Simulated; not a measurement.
# SiH3O3: results and run times by method

SiH3O3 (SMILES [O][SiH](O)O) has 7 atoms, and is taken here as neutral and with spin multiplicity 4, which need not be its ground state. A run at the CCSD/def2-SVPD level (117 basis functions) needed 6.4 min, on 1 thread of an Arm Neoverse V2. Every run below took under ten minutes.

Neighbour distances: Si–O 1.62 to 1.66 Å, Si–H 1.48 Å, O–H 0.96 Å. Single points, computed with an electronic-structure code. Settings: unrestricted. Hardware for each run: 1 thread of an Arm Neoverse V2.

| Method | Basis | Energy (hartree) | Correlation energy (hartree) | Wall time | Notes |
| --- | --- | --- | --- | --- | --- |
| BLYP | def2-SVPD (117 functions) | −516.47707 | – | 41 s |  |
| PBE | def2-SVPD (117 functions) | −516.12334 | – | 42 s |  |
| HF | def2-SVPD (117 functions) | −514.82627 | – | 53 s |  |
| B3LYP | 6-31G* (70 functions) | −516.70217 | – | 30 s |  |
| MP2 | def2-SVPD (117 functions) | −515.41810 | −0.59183 | 40 s | 8 frozen orbitals |
| CCSD | def2-SVPD (117 functions) | −515.46274 | −0.63647 | 6.4 min | 8 frozen orbitals |

No ratio to PBE/def2-SVPD is drawn for B3LYP/6-31G*, MP2/def2-SVPD or CCSD/def2-SVPD, because of different settings or searches for a lower state. MP2/def2-SVPD gives 93 % of the correlation energy of CCSD/def2-SVPD.

The CCSD/def2-SVPD run was launched with `dft run job.yaml --threads 1 --pin off --max-ram 2610MiB --events-out events.jsonl --progress --plain --runs-dir runs`.

Times are wall-clock times, each measured once on a shared host, where other jobs can slow it. The program was a development build of December 2026, and later builds may differ in speed. Unless noted, its times include a search for a lower state from other starts. The results hold for the settings shown, and need not be converged.
